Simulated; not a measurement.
# What PBE and CCSDT(Q) cost for GaGePH

GaGePH has 4 atoms, and is taken here as neutral and with spin multiplicity 4, which need not be its ground state. A run at the CCSDT(Q)/cc-pVDZ level (77 basis functions) needed 3.7 min, on 1 thread of an Arm Neoverse V1.

Neighbour distances: Ga–Ge 2.73 Å, Ge–P 2.23 Å, Ga–P 2.44 Å, P–H 1.42 Å. Single points, run with an electronic-structure code. Each run used 1 thread of an Arm Neoverse V1.

| Method | Basis | Energy (hartree) | Correlation energy (hartree) | Wall time | Notes |
| --- | --- | --- | --- | --- | --- |
| PBE | cc-pVDZ (77 functions) | −4342.89671 | – | 28 s | unrestricted |
| B97M-V | cc-pVDZ (77 functions) | −4342.79758 | – | 1.8 min | unrestricted |
| r²SCAN | cc-pVDZ (77 functions) | −4343.60406 | – | 66 s | unrestricted |
| HF | cc-pVDZ (77 functions) | −4339.79492 | – | 19 s | unrestricted |
| B3LYP | cc-pVDZ (77 functions) | −4343.76489 | – | 23 s | unrestricted |
| PBE0 | cc-pVDZ (77 functions) | −4343.01299 | – | 13 s | unrestricted |
| ωB97M-V | cc-pVDZ (77 functions) | −4343.41064 | – | 52 s | unrestricted |
| B2PLYP | cc-pVDZ (77 functions) | −4342.68243 | – | 17 s | 33 frozen orbitals; unrestricted |
| MP2 | cc-pVDZ (77 functions) | −4339.99492 | −0.20000 | 24 s | 33 frozen orbitals; unrestricted |
| RPA@PBE | cc-pVDZ (77 functions) | −4340.16016 | −0.41624 | 42 s | 33 frozen orbitals; unrestricted |
| MRCISD+Q(3,8) | STO-3G (46 functions) | −4290.28274 | – | 27 s | frozen core; restricted open-shell |
| CCSD(T) | cc-pVDZ (77 functions) | −4340.06015 | −0.26677 | 98 s | 33 frozen orbitals; unrestricted |
| CCSDT(Q) | cc-pVDZ (77 functions) | −4340.06311 | −0.26973 | 3.7 min | 33 frozen orbitals; unrestricted |

No ratio to PBE/cc-pVDZ is drawn for the higher levels, because of different settings or searches for a lower state. Some correlated runs don't start from the lowest Hartree–Fock determinant. CCSDT(Q)/cc-pVDZ lies 2.96 millihartree below CCSD(T)/cc-pVDZ.

The CCSDT(Q)/cc-pVDZ run was launched with `dft run in.yaml --threads 1 --pin off --events-out ev --progress --plain --max-ram 2393MiB`.

Times are wall-clock times, each measured once on a host shared with other jobs, which makes it rough. The times of the program are those of a development build of December 2026. Unless noted, its times include a search for a lower state from other starts. Results belong to these settings; their convergence is not shown here.
